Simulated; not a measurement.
# What PBE and HSE06 cost for Hf31AsO63

The system is a supercell of composition Hf31AsO63 with a charge of +1 per cell. A run at the HSE06 level (95 atoms, 1×1×1 k mesh) finished in 27 s, on one NVIDIA H100 GPU and 4 threads of an AMD EPYC 7R13 (Zen 3), building on an earlier run. Every run below took under a minute.

Cell: 95 atoms, edges of 10.323, 10.425 and 10.705 Å, angles of 90°, 99.7° and 90°, 11.96 Å³ per atom. Single points with forces, computed with an electronic-structure code. Settings: no spin polarisation. Each one ran with one NVIDIA H100 GPU and 4 threads of an AMD EPYC 7R13 (Zen 3).

| Method | Basis | k mesh | Gap (eV) | Largest force (eV/Å) | Wall time | Notes |
| --- | --- | --- | --- | --- | --- | --- |
| PBE | PAW (an earlier set), 420 eV | 2×2×2 shifted | 3.18 | 0.043 | 17 s | started from an earlier run; also populations and analysis of states |
| r²SCAN | PAW (an earlier set), 500 eV | 1×1×1 | 3.53 | 0.717 | 4.8 s |  |
| HSE06 | PAW (an earlier set), 420 eV | 1×1×1 | 4.41 | 0.978 | 27 s | started from an earlier run; also populations and analysis of states |

No ratio to PBE is drawn for r²SCAN or HSE06, since the runs differ in settings.

Times are wall-clock times, each measured once on a shared host, where other jobs can slow it. Other jobs may have used the GPU too. The program was a development build of December 2026, and later builds may differ in speed. Gaps lie between the cell's highest filled and lowest empty level on the k mesh. Results belong to these settings; their convergence is not shown here.
